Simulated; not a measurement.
# Hf7NO16: results and run times by method

The system is a supercell of composition Hf7NO16 with a charge of +1 per cell. A run at the HSE06 level (24 atoms, 1×1×1 shifted k mesh) took 9.0 s, on one NVIDIA H100 GPU and 2 threads of an AMD EPYC 7R13 (Zen 3), building on an earlier run. Every run below took under ten seconds.

Cell: 24 atoms, edges of 7.471, 6.784 and 7.336 Å, angles of 63.8°, 65.7° and 61.7°, 11.83 Å³ per atom. Single points with forces, computed with an electronic-structure code. Settings: a 1×1×1 shifted k mesh; no spin polarisation. Each one ran with one NVIDIA H100 GPU and 2 threads of an AMD EPYC 7R13 (Zen 3).
- PBE (plane waves to 550 eV with PAW (an earlier set)): 1.8 s; gap 2.10 eV, largest force 0.018 eV/Å
- r²SCAN (plane waves to 500 eV with PAW (an earlier set)): 2.6 s; gap 2.40 eV, largest force 0.683 eV/Å
- HSE06 (plane waves to 420 eV with PAW (an earlier set); started from an earlier run; also populations and analysis of states): 9.0 s; gap 3.64 eV, largest force 1.770 eV/Å

No ratio to PBE is drawn for r²SCAN or HSE06, since the runs differ in settings.

Each time is the wall time of a single run on a host shared with other jobs, which makes it rough. Other jobs may have used the GPU too. The times of the program are those of a development build of December 2026. Gaps lie between the cell's highest filled and lowest empty level on the k mesh. The 1×1×1 mesh is coarse, and a denser one would cost more. Results belong to these settings; their convergence is not shown here.
